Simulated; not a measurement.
SiNHSO at 2 levels of theory: results, times and hardware

SiNHSO (SMILES O=[Si]=NS) has 5 atoms, and is taken here as neutral and with spin multiplicity 3, which need not be its ground state. A run at the r²SCAN-D4/def2-SVP level (69 basis functions) took 3.6 s, on 1 thread of an Arm Neoverse V1.

Neighbour distances: N–S 1.59 Å, Si–O 1.52 Å, Si–N 1.72 Å, S–H 1.38 Å. Single points, computed with an electronic-structure code. Settings: unrestricted. Each run used 1 thread of an Arm Neoverse V1.

Method     Basis                    Energy (hartree)  Wall time  Notes
r²SCAN-D4  def2-SVP (69 functions)  −817.74908        3.6 s      no search from other starts
HF         STO-3G (29 functions)    −806.80904        0.85 s

No ratio is drawn from the two times, since the runs differ in settings. ⟨S²⟩ of the unrestricted determinant reaches 2.18, against 2.00 for a pure spin state.

The r²SCAN-D4/def2-SVP run was launched with:
    dft run input.yaml --threads 1 --pin off --max-ram 2610MiB --events-out events.jsonl --progress --plain --runs-dir runs

Each time is the wall time of a single run on a host shared with other jobs, which makes it rough. The times of the program are those of a development build of December 2026. Unless noted, its times include a search for a lower state from other starts. Results belong to these settings; their convergence is not shown here.
